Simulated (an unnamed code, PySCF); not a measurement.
# How long does CCSD(T) take for Si2H2Cl2F2?

Si2H2Cl2F2 (SMILES F[Si](F)(Cl)[SiH2]Cl) has 8 atoms, and is taken here as neutral and with spin multiplicity 1. A run at the CCSD(T)/def2-TZVPP level (258 basis functions) took 3.5 min in the unnamed code, on 4 threads of an Arm Neoverse V2.

Neighbour distances: Si–Cl 2.03 to 2.05 Å, Si–Si 2.34 Å, Si–F 1.58 Å, Si–H 1.48 Å. Single points, run with the unnamed code. Each one ran with 4 threads of an Arm Neoverse V2.

| Method | Basis | Energy (hartree) | Correlation energy (hartree) | HOMO–LUMO gap (eV) | Dipole (D) | Wall time | Notes |
| --- | --- | --- | --- | --- | --- | --- | --- |
| LDA | def2-TZVPP (258 functions) | −1694.09635 | – | 5.34 | – | 1.4 s |  |
| revPBE-D4 | def2-TZVPP (258 functions) | −1700.31014 | – | 5.57 | – | 2.4 s |  |
| B97M-V | def2-TZVPP (258 functions) | −1700.19920 | – | 6.08 | – | 9.5 s |  |
| r²SCAN-D4 | def2-TZVPP (258 functions) | −1700.46766 | – | 6.09 | 1.45 | 6.0 s | also forces |
| HSE06-D4 | def2-TZVPP (258 functions) | −1699.89103 | – | 6.86 | – | 4.6 s |  |
| PBE0-D4 | def2-TZVPP (258 functions) | −1699.92775 | – | 7.63 | – | 4.1 s |  |
| r²SCANh-D4 | def2-TZVPP (258 functions) | −1700.45118 | – | 6.86 | – | 7.0 s |  |
| PBE-QIDH | def2-TZVPP (258 functions) | −1699.56478 | – | – | – | 6.0 s | 22 frozen orbitals |
| MP2 | def2-QZVPP (454 functions) | −1698.56098 | −1.20989 | – | – | 19 s | 22 frozen orbitals |
| RPA@PBE | def2-TZVPP (258 functions) | −1698.97745 | −1.76394 | – | – | 5.5 s | 22 frozen orbitals |
| CCSD(T) | def2-TZVPP (258 functions) | −1698.49142 | −1.19398 | – | – | 3.5 min | 22 frozen orbitals |

At the same numerical settings on the same kind of machine, PBE-QIDH/def2-TZVPP took about 4.1 times as long as LDA/def2-TZVPP, RPA@PBE/def2-TZVPP about 3.8 times and CCSD(T)/def2-TZVPP about 150 times. No ratio to LDA/def2-TZVPP is drawn for r²SCAN-D4/def2-TZVPP or MP2/def2-QZVPP, since the runs differ in settings.

The geometry is the same as above. Single points, run with PySCF 2.14.0. Each one ran with 1 thread of an Intel Xeon at 2.5 GHz (Skylake/Cascade Lake).

| Method | Basis | Energy (hartree) | Correlation energy (hartree) | HOMO–LUMO gap (eV) | Dipole (D) | Notes |
| --- | --- | --- | --- | --- | --- | --- |
| PBE | def2-SVP (110 functions) | −1698.99081 | – | 5.62 | 1.35 | also forces |
| HF | def2-SVP (110 functions) | −1696.49719 | – | 14.36 | 1.84 | also forces |
| PBE0 | def2-SVP (110 functions) | −1699.12736 | – | 7.78 | 1.56 | also forces |
| CCSD | 6-31G* (104 functions) | −1697.86055 | −0.79314 | – | – | 22 frozen orbitals |

No ratio to PBE/def2-SVP is drawn for PBE0/def2-SVP or CCSD/6-31G*, because of different settings or possibly different loads on the hosts. A busy host probably lengthened the run of CCSD/6-31G*.

The CCSD(T)/def2-TZVPP run was launched with `dft run in.yaml --threads 4 --pin off --events-out ev --progress --plain --max-ram 10444MiB`.

Each time is the wall time of a single run on a host shared with other jobs, which makes it rough. The times of the unnamed code are those of a development build of December 2026. Unless noted, its times include a search for a lower state from other starts. The results hold for the settings shown, and need not be converged.
